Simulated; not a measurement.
The cost of calculations on CH6BIOSi

CH6BIOSi (SMILES CB(O)[SiH2]I) has 11 atoms, and is taken here as neutral and with spin multiplicity 1. A run at the CCSD(T)/def2-TZVPP level (269 basis functions) needed 2.2 min, on 4 threads of an Intel Xeon Platinum 8559C (Emerald Rapids).

Neighbour distances include: Si–I 2.46 Å, B–Si 2.04 Å, B–O 1.36 Å, B–C 1.56 Å. Single points, computed with an electronic-structure code. Settings: core potential. Each one ran with 4 threads of an Intel Xeon Platinum 8559C (Emerald Rapids).

Method     Basis                       Energy (hartree)  Correlation energy (hartree)  HOMO–LUMO gap (eV)  Dipole (D)  Wall time  Notes
PBE-D4     def2-TZVPP (269 functions)  −728.81409        –                             3.82                1.62        1.6 s      also forces
r²SCAN-D4  def2-TZVPP (269 functions)  −729.16305        –                             4.31                1.68        2.4 s      also forces
B3LYP-D4   def2-TZVPP (269 functions)  −729.29178        –                             5.42                1.69        3.0 s      also forces
PBE0-D4    def2-TZVPP (269 functions)  −728.88401        –                             5.81                –           1.9 s
ωB97X-V    def2-TZVPP (269 functions)  −729.05109        –                             10.11               –           4.5 s
B2PLYP     def2-TZVPP (269 functions)  −728.74700        –                             –                   –           3.8 s      12 frozen orbitals
MP2        def2-QZVPP (503 functions)  −728.03439        −1.35107                      –                   –           15 s       12 frozen orbitals
CCSD(T)    def2-TZVPP (269 functions)  −727.84664        −1.17988                      –                   –           2.2 min    12 frozen orbitals

On like hardware and at like settings, r²SCAN-D4/def2-TZVPP took about 1.5 times as long as PBE-D4/def2-TZVPP, and B3LYP-D4/def2-TZVPP about 2.0 times. No ratio to PBE-D4/def2-TZVPP is drawn for the other higher levels, since the runs differ in settings.

The CCSD(T)/def2-TZVPP run was launched with:
    dft run in.yaml --threads 4 --pin off --events-out ev --progress --plain --max-ram 10444MiB

Times are wall-clock times, each measured once on a host shared with other jobs, which makes it rough. The program was a development build of December 2026, and later builds may differ in speed. Unless noted, its times include a search for a lower state from other starts. Results belong to these settings; their convergence is not shown here.
